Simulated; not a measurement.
The cost of calculations on GaSi2NH5Cl

GaSi2NH5Cl (SMILES N[SiH]1[SiH2][Ga]1[Cl]) has 10 atoms, and is taken here as neutral and with spin multiplicity 1. A run at the CCSD(T)/def2-TZVPP level (275 basis functions) finished in 5.3 min, on 4 threads of an Arm Neoverse V1.

Neighbour distances include: Ga–Cl 2.15 Å, Ga–Si 2.44 Å, Si–Si 2.31 Å, Si–N 1.70 Å. Single points, run with an electronic-structure code. Each one ran with 4 threads of an Arm Neoverse V1.

Method     Basis                       Energy (hartree)  Correlation energy (hartree)  HOMO–LUMO gap (eV)  Dipole (D)  Wall time  Notes
LDA        def2-TZVPP (275 functions)  −3014.61647       –                             2.59                –           2.0 s
BLYP-D4    def2-TZVPP (275 functions)  −3021.96965       –                             2.68                –           3.5 s
B97M-V     def2-TZVPP (275 functions)  −3021.26976       –                             3.00                –           13 s
r²SCAN-D4  def2-TZVPP (275 functions)  −3021.79022       –                             3.00                3.40        7.5 s      also forces
HSE06-D4   def2-TZVPP (275 functions)  −3021.18447       –                             3.57                –           6.5 s
PBE0-D4    def2-TZVPP (275 functions)  −3021.20879       –                             4.32                –           6.0 s
ωB97X-V    def2-TZVPP (275 functions)  −3021.54551       –                             8.27                –           13 s
B2PLYP     def2-TZVPP (275 functions)  −3021.12374       –                             –                   –           10 s       25 frozen orbitals
MP2        def2-QZVPP (506 functions)  −3019.30969       −1.16660                      –                   –           40 s       25 frozen orbitals
RPA@PBE    def2-TZVPP (275 functions)  −3019.42828       −1.44505                      –                   –           7.5 s      25 frozen orbitals
CCSD(T)    def2-TZVPP (275 functions)  −3019.02551       −0.95486                      –                   –           5.3 min    25 frozen orbitals

On like hardware and at like settings, B2PLYP/def2-TZVPP took about 5.0 times as long as LDA/def2-TZVPP, RPA@PBE/def2-TZVPP about 3.7 times and CCSD(T)/def2-TZVPP about 160 times. No ratio to LDA/def2-TZVPP is drawn for r²SCAN-D4/def2-TZVPP or MP2/def2-QZVPP, since the runs differ in settings.

The CCSD(T)/def2-TZVPP run was launched with:
    dft run in.yaml --threads 4 --pin off --events-out ev --progress --plain --max-ram 10444MiB

Times are wall-clock times, each measured once on a shared host, where other jobs can slow it. The times of the program are those of a development build of December 2026. Unless noted, its times include a search for a lower state from other starts. Results belong to these settings; their convergence is not shown here.
